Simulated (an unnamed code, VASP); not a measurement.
# How long does HSE06 take for K6Mg8Zn2F24?

The system is a supercell of composition K6Mg8Zn2F24. A run at the HSE06 level (40 atoms, 1×1×1 shifted k mesh) needed 33 s in the unnamed code, on 8 threads of an Intel Xeon 6975P-C (Granite Rapids).

Cell: 40 atoms, edges of 7.983 Å, angles of 90°, 12.72 Å³ per atom. Single point with forces, populations and analysis of states, computed with the unnamed code. Settings: plane waves to 420 eV with PAW; a 1×1×1 shifted k mesh; no spin polarisation; symmetry off. HSE06 took 33 s on 8 threads of an Intel Xeon 6975P-C (Granite Rapids). Result: gap 2.70 eV, largest force 0.063 eV/Å.

Cell: 40 atoms, edges of 7.983 Å, angles of 90°, 12.72 Å³ per atom. Its atoms' positions may differ from those above. Single point with forces and stress, run with VASP 6.6.1. Settings: plane waves to 520 eV with PAW (F, K_sv, Mg, Zn); a 1×1×1 shifted k mesh; no spin polarisation; symmetry off. PBEsol result: gap 4.07 eV, pressure 0.6 GPa, largest force 0.049 eV/Å.

The HSE06 run was launched with `dft run in.yaml --threads 8 --pin off --max-ram 13300MiB --runs-dir r --events-out ev --progress --plain`.

Times are wall-clock times, each measured once on a host shared with other jobs, which makes it rough. The unnamed code was a development build of December 2026, and later builds may differ in speed. Gaps lie between the cell's highest filled and lowest empty level on the k mesh. The 1×1×1 mesh is coarse, and a denser one would cost more. Results belong to these settings; their convergence is not shown here.
